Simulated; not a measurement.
# The cost of calculations on C7H12

C7H12 (SMILES C#CCCCCC) has 19 atoms, and is taken here as neutral and with spin multiplicity 1. A run at the CCSD(T)/def2-TZVPP level (385 basis functions) took 40 s, on one NVIDIA H100 GPU and 2 threads of an AMD EPYC 7R13 (Zen 3). Every run below took under a minute.

Neighbour distances: C–C 1.20 to 1.53 Å, C–H 1.06 to 1.10 Å. Single points, run with an electronic-structure code. Each run used one NVIDIA H100 GPU and 2 threads of an AMD EPYC 7R13 (Zen 3).

| Method | Basis | Energy (hartree) | Correlation energy (hartree) | HOMO–LUMO gap (eV) | Dipole (D) | Wall time | Notes |
| --- | --- | --- | --- | --- | --- | --- | --- |
| BLYP-D4 | def2-TZVPP (385 functions) | −273.88442 | – | 6.38 | – | 12 s |  |
| revPBE-D4 | def2-TZVPP (385 functions) | −273.96624 | – | 6.49 | – | 15 s |  |
| B97M-V | def2-TZVPP (385 functions) | −274.01713 | – | 6.93 | – | 20 s |  |
| r²SCAN-D4 | def2-TZVPP (385 functions) | −273.83401 | – | 7.08 | 0.80 | 25 s | also forces |
| HSE06-D4 | def2-TZVPP (385 functions) | −273.65625 | – | 7.82 | – | 22 s |  |
| PBE0-D4 | def2-TZVPP (385 functions) | −273.67449 | – | 8.60 | – | 11 s |  |
| ωB97X-V | def2-TZVPP (385 functions) | −273.93013 | – | 12.95 | – | 31 s |  |
| B2PLYP | def2-TZVPP (385 functions) | −273.74651 | – | – | – | 23 s | 7 frozen orbitals |
| MP2 | def2-QZVPP (759 functions) | −273.36826 | −1.25143 | – | – | 30 s | 7 frozen orbitals |
| RPA@PBE | def2-TZVPP (385 functions) | −273.99810 | −1.95580 | – | – | 12 s | 7 frozen orbitals |
| CCSD(T) | def2-TZVPP (385 functions) | −273.39801 | −1.29349 | – | – | 40 s | 7 frozen orbitals |

No ratio to BLYP-D4/def2-TZVPP is drawn for the higher levels, because of different settings or a GPU on a shared host. A busy host probably lengthened several of these runs.

The CCSD(T)/def2-TZVPP run was launched with `dft run in.yaml --threads 2 --pin off --events-out ev --progress --plain --max-ram 32768MiB --backend cuda --devices 0, --max-vram 18GiB`.

Times are wall-clock times, each measured once on a shared host, where other jobs can slow it. Other jobs may have used the GPU too. The times of the program are those of a development build of December 2026. Unless noted, its times include a search for a lower state from other starts. Results belong to these settings; their convergence is not shown here.
